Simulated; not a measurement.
# Timings for B7N: PBE, PBE0 and more

B7N has 8 atoms, and is taken here as neutral and with spin multiplicity 3, which need not be its ground state. A run at the PBE0-D4/def2-TZVP level (248 basis functions) took 30 s, on 4 threads of an Intel Xeon Platinum 8259CL (Cascade Lake).

Neighbour distances: B–N 1.37 to 1.60 Å, B–B 1.54 to 1.77 Å. Single points, computed with an electronic-structure code. Settings: def2-TZVP (248 functions); unrestricted; no search from other starts. Hardware for each run: 4 threads of an Intel Xeon Platinum 8259CL (Cascade Lake).

| Method | Energy (hartree) | Wall time | Notes |
| --- | --- | --- | --- |
| PBE-D4 | −228.20838 | 10 s | started from an earlier run |
| r²SCAN-D4 | −228.39148 | 26 s | started from an earlier run |
| PBE0-D4 | −228.22148 | 30 s |  |

No ratio to PBE-D4 is drawn for r²SCAN-D4 or PBE0-D4, because of different settings or a start from an earlier run.

The PBE0-D4 run was launched with `dft run in.yaml --threads 4 --pin off --events-out ev --progress --plain --max-ram 4787MiB`.

Times are wall-clock times, each measured once on a host shared with other jobs, which makes it rough. The program was a development build of December 2026, and later builds may differ in speed. The results hold for the settings shown, and need not be converged.
